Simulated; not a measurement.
How long does PBE0 take for Hf3Si3?

Hf3Si3 has 6 atoms, and is taken here with a charge of −1 and with spin multiplicity 2. A run at the PBE0-D4/def2-TZVPD level (258 basis functions) finished in 98 s, on 4 threads of an Arm Neoverse V2. Every run below took under five minutes.

Neighbour distances: Hf–Hf 2.76 to 3.24 Å, Hf–Si 2.52 to 2.72 Å, Si–Si 2.57 Å. Single points, run with an electronic-structure code. Settings: def2-TZVPD (258 functions); unrestricted; no search from other starts; core potential. Hardware for each run: 4 threads of an Arm Neoverse V2.

Method     Energy (hartree)  Wall time  Notes
PBE-D4     −1012.18585       13 s       started from an earlier run
r²SCAN-D4  −1012.50160       86 s       started from an earlier run
PBE0-D4    −1012.12071       98 s

No ratio to PBE-D4 is drawn for r²SCAN-D4 or PBE0-D4, because of different settings or a start from an earlier run. The highest filled level lies above zero in at least one run, where the extra charge is then held only by the finite basis. ⟨S²⟩ of the unrestricted determinant reaches 1.01, against 0.75 for a pure spin state.

The PBE0-D4 run was launched with:
    dft run in.yaml --threads 4 --pin off --events-out ev --progress --plain --max-ram 4787MiB

Times are wall-clock times, each measured once on a host shared with other jobs, which makes it rough. The program was a development build of December 2026, and later builds may differ in speed. The results hold for the settings shown, and need not be converged.
